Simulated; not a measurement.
# C4H4Mg at 2 levels of theory: results, times and hardware

C4H4Mg has 9 atoms, and is taken here as neutral and with spin multiplicity 1. A run at the r²SCAN-D4/def2-SVP level (94 basis functions) needed 8.4 s, on 1 thread of an Intel Xeon at 2.5 GHz (Skylake/Cascade Lake). Every run below took under ten seconds.

Neighbour distances: Mg–C 2.30 Å, C–C 1.24 to 1.36 Å, C–H 1.08 to 1.10 Å. Single points, run with an electronic-structure code. Each run used 1 thread of an Intel Xeon at 2.5 GHz (Skylake/Cascade Lake).
- r²SCAN-D4 (def2-SVP, 94 functions; no search from other starts): 8.4 s; energy −354.47468 hartree
- HF (STO-3G, 33 functions): 1.1 s; energy −348.78964 hartree

No cost ratio is given, since the runs differ in settings. A busy host probably lengthened the run of r²SCAN-D4/def2-SVP.

The r²SCAN-D4/def2-SVP run was launched with `dft run input.yaml --threads 1 --pin off --max-ram 2610MiB --events-out events.jsonl --progress --plain --runs-dir runs`.

Each time is the wall time of a single run on a host shared with other jobs, which makes it rough. The program was a development build of December 2026, and later builds may differ in speed. Unless noted, its times include a search for a lower state from other starts. Results belong to these settings; their convergence is not shown here.
